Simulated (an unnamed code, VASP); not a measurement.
# EuPd2 at 3 levels of theory: results, times and hardware

The system is a crystal of composition EuPd2.

Starting cell: 6 atoms, space group Fd-3m, edges of 5.495 Å, angles of 60°, 19.55 Å³ per atom. Relaxations of cell and atoms, computed with the unnamed code. Further output: populations. Settings: an 8×8×8 k mesh; spin-polarised.

| Method | Basis | Relaxed volume (Å³/atom) | Gap (eV) | Net moment (μB) | Wall time | Hardware |
| --- | --- | --- | --- | --- | --- | --- |
| PBE | PAW, 420 eV | 19.97 | none | 14.00 | 3.2 min | 1 thread, Arm Neoverse V1 |
| r²SCAN | PAW, 500 eV | 19.49 | none | 14.15 | 6.0 min | 1 thread, Arm Neoverse V2 |

No ratio is drawn from the two times, since the runs differ in hardware and settings.

Another cell: 6 atoms, space group Fd-3m, edges of 5.583 Å, angles of 60°, 20.50 Å³ per atom. Single point with populations and fields on a grid, computed with VASP 6.6.1. Settings: plane waves to 520 eV with PAW (Eu, Pd); a 2×2×2 k mesh; spin-polarised. Result: gap 0.75 eV, pressure −2.5 GPa, net moment 14.25 μB.

HSE06 includes a first step with PBE.

Each step of the HSE06 run was launched with `mpirun -np 1 vasp_std > vasp.out`.

Each time is the wall time of a single run on a shared host, where other jobs can slow it. The times of the unnamed code are those of a development build of December 2026. With spin, its times can include a search for a lower state. Gaps are read on the k mesh, which can miss the band edges. Some runs may not have reached the lowest state. Results belong to these settings; their convergence is not shown here.
